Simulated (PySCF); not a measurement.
CH8BPSi at 2 levels of theory: results, times and hardware

CH8BPSi (SMILES [SiH3]CBP) has 12 atoms, and is taken here as neutral and with spin multiplicity 1. An NMR calculation at the PBE0/pcSseg-1 level (122 basis functions) needed 9.4 s in PySCF, on 1 thread of an Arm Neoverse V1. Every run below took under ten seconds.

Neighbour distances include: Si–C 1.92 Å, B–P 1.88 Å, B–C 1.55 Å, P–H 1.38 Å. NMR calculations with field gradients, run with PySCF 2.14.0 (with in-house routines). Settings: density fitting. Each one ran with 1 thread of an Arm Neoverse V1.

Method  Basis                     Mean C shielding (ppm)  Mean H shielding (ppm)  HOMO–LUMO gap (eV)  Wall time  Notes
BP86    STO-3G (36 functions)     219.4                   30.75                   4.48                4.6 s      also a triplet excitation
PBE0    pcSseg-1 (122 functions)  163.6                   28.04                   5.94                9.4 s

No cost ratio is given, since the runs differ in settings.

Each time is the wall time of a single run on a shared host, where other jobs can slow it. Results belong to these settings; their convergence is not shown here.
